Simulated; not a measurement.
# The cost of calculations on Mg2Al5

Mg2Al5 has 7 atoms, and is taken here with a charge of +1 and with spin multiplicity 1. A run at the CCSD(T)/def2-TZVP level (249 basis functions) needed 1.8 min, on 4 threads of an Intel Xeon 6975P-C (Granite Rapids), building on an earlier run. Every run below took under five minutes.

Neighbour distances: Al–Al 2.53 to 2.71 Å, Mg–Al 2.81 to 2.86 Å. Single points, computed with an electronic-structure code. Settings: no search from other starts. Each one ran with 4 threads of an Intel Xeon 6975P-C (Granite Rapids).

| Method | Basis | Energy (hartree) | Correlation energy (hartree) | HOMO–LUMO gap (eV) | Wall time | Notes |
| --- | --- | --- | --- | --- | --- | --- |
| PBE-D4 | def2-TZVP (249 functions) | −1611.25038 | – | 0.49 | 2.6 s | started from an earlier run; also forces |
| r²SCAN-D4 | def2-TZVP (249 functions) | −1611.94381 | – | 0.64 | 4.2 s | started from an earlier run |
| HF | STO-3G (63 functions) | −1588.78890 | – | 5.55 | 0.25 s |  |
| LC-ωPBE | def2-TZVP (249 functions) | −1611.45334 | – | 5.13 | 3.6 s | started from an earlier run |
| PBE0-D4 | def2-TZVP (249 functions) | −1611.37063 | – | 1.67 | 4.8 s | started from an earlier run |
| ωB97X-V | def2-TZVP (249 functions) | −1611.78850 | – | 4.93 | 9.5 s | started from an earlier run |
| RPA@PBE | def2-TZVP (249 functions) | −1609.75095 | −1.27172 | – | 4.8 s | 27 frozen orbitals; started from an earlier run |
| CCSD(T) | def2-TZVP (249 functions) | −1609.41470 | −0.86856 | – | 1.8 min | 27 frozen orbitals; started from an earlier run |

No ratio to PBE-D4/def2-TZVP is drawn for the higher levels, since the runs differ in settings.

The CCSD(T)/def2-TZVP run was launched with `dft run in.yaml --threads 4 --pin off --events-out ev --progress --plain --max-ram 4787MiB`.

Times are wall-clock times, each measured once on a host shared with other jobs, which makes it rough. The program was a development build of December 2026, and later builds may differ in speed. The results hold for the settings shown, and need not be converged.
